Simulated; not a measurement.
# Timings for Zn15Si16P32: PBEsol and HSE06

The system is a supercell of composition Zn15Si16P32 with a charge of −2 per cell. A run at the HSE06 level (63 atoms, 1×1×1 shifted k mesh) finished in 16 s, on one NVIDIA GB200 GPU and 8 threads of an Arm Neoverse V2. Every run below took under a minute.

Cell: 63 atoms, edges of 10.705, 10.705 and 10.445 Å, angles of 90°, 19.00 Å³ per atom. Single point with forces, populations and analysis of states, computed with an electronic-structure code. Settings: plane waves to 420 eV with PAW; a 1×1×1 shifted k mesh; no spin polarisation; symmetry off. HSE06 took 16 s on one NVIDIA GB200 GPU and 8 threads of an Arm Neoverse V2. Result: gap 2.17 eV, largest force 0.343 eV/Å.

Starting cell: 63 atoms, edges of 10.705, 10.705 and 10.445 Å, angles of 90°, 19.00 Å³ per atom. Its atoms' positions may differ from those above. Relaxation of the atoms, computed with an electronic-structure code. Further output: populations. Settings: plane waves to 420 eV with PAW; a 1×1×1 shifted k mesh; no spin polarisation; symmetry off. PBEsol took 3.7 s on one NVIDIA GB200 GPU and 8 threads of an Arm Neoverse V2. Result: gap 1.61 eV.

The HSE06 run was launched with `dft run in.yaml --threads 8 --pin off --max-ram 118750MiB --runs-dir r --events-out ev --progress --plain --backend cuda --devices 0, --max-vram 170GiB`.

Each time is the wall time of a single run on a host shared with other jobs, which makes it rough. Other jobs may have used the GPU too. The program was a development build of December 2026, and later builds may differ in speed. Gaps lie between the cell's highest filled and lowest empty level on the k mesh. Results belong to these settings; their convergence is not shown here.
